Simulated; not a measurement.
# What PBE and CCSD(T) cost for C2H6BO

C2H6BO has 10 atoms, and is taken here with a charge of +1 and with spin multiplicity 1. A run at the CCSD(T)/def2-TZVPP level (208 basis functions) took 1.7 min, on 2 threads of an Arm Neoverse V1. Every run below took under five minutes.

Neighbour distances include: B–O 1.24 Å, C–C 1.55 Å, B–C 1.49 Å, O–H 0.96 Å. Single points, run with an electronic-structure code. Settings: def2-TZVPP (208 functions). Each run used 2 threads of an Arm Neoverse V1.
- PBE-D4: 3.0 s; energy −179.49378 hartree
- r²SCAN-D4: 5.5 s; energy −179.62170 hartree
- B3LYP-D4: 3.4 s; energy −179.74470 hartree
- PBE0-D4: 3.8 s; energy −179.51386 hartree, HOMO–LUMO gap 8.69 eV
- ωB97M-V: 11 s; energy −179.64518 hartree
- CCSD(T) (4 frozen orbitals): 1.7 min; energy −179.35022 hartree, correlation energy −0.71174 hartree

On like hardware and at like settings, r²SCAN-D4 took about 1.9 times as long as PBE-D4, ωB97M-V about 3.5 times and CCSD(T) about 34 times.

The CCSD(T) run was launched with `dft run in.yaml --threads 2 --pin off --events-out ev --progress --plain --max-ram 4352MiB`.

Times are wall-clock times, each measured once on a host shared with other jobs, which makes it rough. The times of the program are those of a development build of December 2026. Unless noted, its times include a search for a lower state from other starts. Results belong to these settings; their convergence is not shown here.
